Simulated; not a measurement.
# What PBE and r²SCAN cost for BaB6

The system is a crystal of composition BaB6. A relaxation of cell and atoms at the r²SCAN level (7 atoms, 8×8×8 k mesh) took 6.7 s, on 2 threads of an AMD EPYC 9R45 (Zen 5). Every run below took under a minute.

Starting cell: 7 atoms, space group Pm-3m, edges of 4.268 Å, angles of 90°, 11.11 Å³ per atom. Relaxations of cell and atoms, run with an electronic-structure code. Settings: no spin polarisation.
- PBE (plane waves to 420 eV with PAW; 4×4×4 mesh): 6.0 s on 1 thread of an Intel Xeon Platinum 8375C (Ice Lake); relaxed volume 11.11 Å³/atom, gap 0.11 eV
- PBEsol (plane waves to 420 eV with PAW; 8×8×8 mesh; also fields on a grid): 11 s on 4 threads of an Intel Xeon Platinum 8259CL (Cascade Lake); relaxed volume 10.90 Å³/atom, gap 0.05 eV
- r²SCAN (plane waves to 500 eV with PAW (an earlier set); 8×8×8 mesh): 6.7 s on 2 threads of an AMD EPYC 9R45 (Zen 5); relaxed volume 11.10 Å³/atom, gap 0.02 eV

No ratio to PBE is drawn for r²SCAN, since the runs differ in hardware and settings.

The r²SCAN run was launched with `dft run input.yaml --threads 2 --pin off --max-ram 5632MiB --backend cpu --events-out ev --progress --plain --runs-dir out`.

Times are wall-clock times, each measured once on a host shared with other jobs, which makes it rough. The program was a development build of December 2026, and later builds may differ in speed. Gaps are read on the k mesh, which can miss the band edges. Results belong to these settings; their convergence is not shown here.
